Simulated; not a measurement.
What LDA and CCSD(T) cost for NbHSOCl2

NbHSOCl2 (SMILES [OH][Nb](=[S])([Cl])[Cl]) has 6 atoms, and is taken here as neutral and with spin multiplicity 1. A run at the CCSD(T)/def2-TZVPP level (227 basis functions) finished in 3.1 min, on 4 threads of an Arm Neoverse V2. Every run below took under five minutes.

Neighbour distances: Nb–Cl 2.28 Å, Nb–S 2.13 Å, Nb–O 1.86 Å, O–H 0.96 Å. Single points, run with an electronic-structure code. Settings: core potential. Hardware for each run: 4 threads of an Arm Neoverse V2.

Method     Basis                       Energy (hartree)  Correlation energy (hartree)  HOMO–LUMO gap (eV)  Dipole (D)  Wall time  Notes
LDA        def2-TZVPP (227 functions)  −1446.77078       –                             3.42                –           1.3 s
revPBE-D4  def2-TZVPP (227 functions)  −1451.54707       –                             3.47                –           2.3 s
B97M-V     def2-TZVPP (227 functions)  −1451.38900       –                             3.88                –           11 s
r²SCAN-D4  def2-TZVPP (227 functions)  −1451.65848       –                             3.80                2.34        6.5 s      also forces
HSE06-D4   def2-TZVPP (227 functions)  −1451.18129       –                             4.57                –           3.9 s
PBE0-D4    def2-TZVPP (227 functions)  −1451.20774       –                             5.34                –           3.6 s
ωB97X-V    def2-TZVPP (227 functions)  −1451.45964       –                             9.62                –           10 s
B2PLYP     def2-TZVPP (227 functions)  −1451.22850       –                             –                   –           6.5 s      16 frozen orbitals
MP2        def2-QZVPP (378 functions)  −1450.08997       −1.39273                      –                   –           16 s       16 frozen orbitals
RPA@PBE    def2-TZVPP (227 functions)  −1450.48437       −1.91622                      –                   –           8.0 s      16 frozen orbitals
CCSD(T)    def2-TZVPP (227 functions)  −1449.99662       −1.34395                      –                   –           3.1 min    16 frozen orbitals

At the same numerical settings on the same kind of machine, B2PLYP/def2-TZVPP took about 5.0 times as long as LDA/def2-TZVPP, RPA@PBE/def2-TZVPP about 6.2 times and CCSD(T)/def2-TZVPP about 150 times. No ratio to LDA/def2-TZVPP is drawn for r²SCAN-D4/def2-TZVPP or MP2/def2-QZVPP, since the runs differ in settings.

The CCSD(T)/def2-TZVPP run was launched with:
    dft run in.yaml --threads 4 --pin off --events-out ev --progress --plain --max-ram 10444MiB

Each time is the wall time of a single run on a host shared with other jobs, which makes it rough. The times of the program are those of a development build of December 2026. Unless noted, its times include a search for a lower state from other starts. Results belong to these settings; their convergence is not shown here.
